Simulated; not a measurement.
# InBH2OCl2: results and run times by method

InBH2OCl2 (SMILES [OH][InH][B](Cl)Cl) has 7 atoms, and is taken here as neutral and with spin multiplicity 1. A run at the CCSD(T)/def2-TZVPP level (224 basis functions) took 43 s, on 4 threads of an Intel Xeon 6975P-C (Granite Rapids). Every run below took under a minute.

Neighbour distances include: In–O 2.00 Å, In–B 2.26 Å, B–Cl 1.75 Å, In–H 1.71 Å. Single points, computed with an electronic-structure code. Settings: core potential. Each run used 4 threads of an Intel Xeon 6975P-C (Granite Rapids).

| Method | Basis | Energy (hartree) | Correlation energy (hartree) | HOMO–LUMO gap (eV) | Dipole (D) | Wall time | Notes |
| --- | --- | --- | --- | --- | --- | --- | --- |
| LDA | def2-TZVPP (224 functions) | −1207.85261 | – | 3.12 | – | 0.85 s |  |
| BLYP-D4 | def2-TZVPP (224 functions) | −1211.90211 | – | 3.27 | – | 1.2 s |  |
| B97M-V | def2-TZVPP (224 functions) | −1211.71360 | – | 3.79 | – | 3.5 s |  |
| r²SCAN-D4 | def2-TZVPP (224 functions) | −1211.92107 | – | 3.68 | 1.70 | 2.4 s | also forces |
| CAM-B3LYP-D4 | def2-TZVPP (224 functions) | −1211.92971 | – | 7.72 | – | 2.4 s |  |
| HSE06-D4 | def2-TZVPP (224 functions) | −1211.52605 | – | 4.51 | – | 2.1 s |  |
| PBE0-D4 | def2-TZVPP (224 functions) | −1211.54809 | – | 5.28 | – | 2.0 s |  |
| PBE-QIDH | def2-TZVPP (224 functions) | −1211.15650 | – | – | – | 3.4 s | 16 frozen orbitals |
| MP2 | def2-QZVPP (396 functions) | −1210.35378 | −1.26047 | – | – | 9.5 s | 16 frozen orbitals |
| RPA@PBE | def2-TZVPP (224 functions) | −1210.55086 | −1.56296 | – | – | 3.5 s | 16 frozen orbitals |
| CCSD(T) | def2-TZVPP (224 functions) | −1210.14160 | −1.07973 | – | – | 43 s | 16 frozen orbitals |

On like hardware and at like settings, PBE-QIDH/def2-TZVPP took about 2.7 times as long as BLYP-D4/def2-TZVPP, RPA@PBE/def2-TZVPP about 2.8 times and CCSD(T)/def2-TZVPP about 34 times. No ratio to BLYP-D4/def2-TZVPP is drawn for r²SCAN-D4/def2-TZVPP or MP2/def2-QZVPP, since the runs differ in settings.

Times are wall-clock times, each measured once on a host shared with other jobs, which makes it rough. The times of the program are those of a development build of December 2026. Unless noted, its times include a search for a lower state from other starts. Results belong to these settings; their convergence is not shown here.
